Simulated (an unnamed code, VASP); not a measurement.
# How long does r²SCAN take for Cd2P3Br?

The system is a crystal of composition Cd2P3Br. A relaxation of cell and atoms at the r²SCAN+rVV10 level (6 atoms, 6×6×4 k mesh) needed 1.8 h in VASP, with 1 MPI rank on an AMD EPYC (Zen 5).

Starting cell: 6 atoms, space group Pmm2, edges of 3.957, 4.410 and 7.595 Å, angles of 90°, 22.09 Å³ per atom. Relaxation of cell and atoms, run with VASP 6.6.1. Settings: plane waves to 550 eV with PAW (Br, Cd, P); a 6×6×4 k mesh; no spin polarisation. r²SCAN+rVV10 took 1.8 h with 1 MPI rank on an AMD EPYC (Zen 5). Result: relaxed volume 22.82 Å³/atom, no gap.

The time of r²SCAN+rVV10 includes a first relaxation with PBE, which took 19 min.

Starting cell: 6 atoms, space group P1, edges of 3.923, 4.423 and 7.486 Å, angles of 90.2°, 91° and 88.3°, 21.64 Å³ per atom. Relaxation of cell and atoms, computed with the unnamed code. Settings: plane waves to 420 eV with PAW; a 4×4×2 k mesh; no spin polarisation; PBEsol. Result: relaxed volume 25.34 Å³/atom, gap 0.53 eV.

Each step of the r²SCAN+rVV10 run was launched with `mpirun -np 1 vasp_std > vasp.out`.

Times are wall-clock times, each measured once on a shared host, where other jobs can slow it. The unnamed code was a development build of December 2026. Gaps are read on the k mesh, which can miss the band edges. Results belong to these settings; their convergence is not shown here.
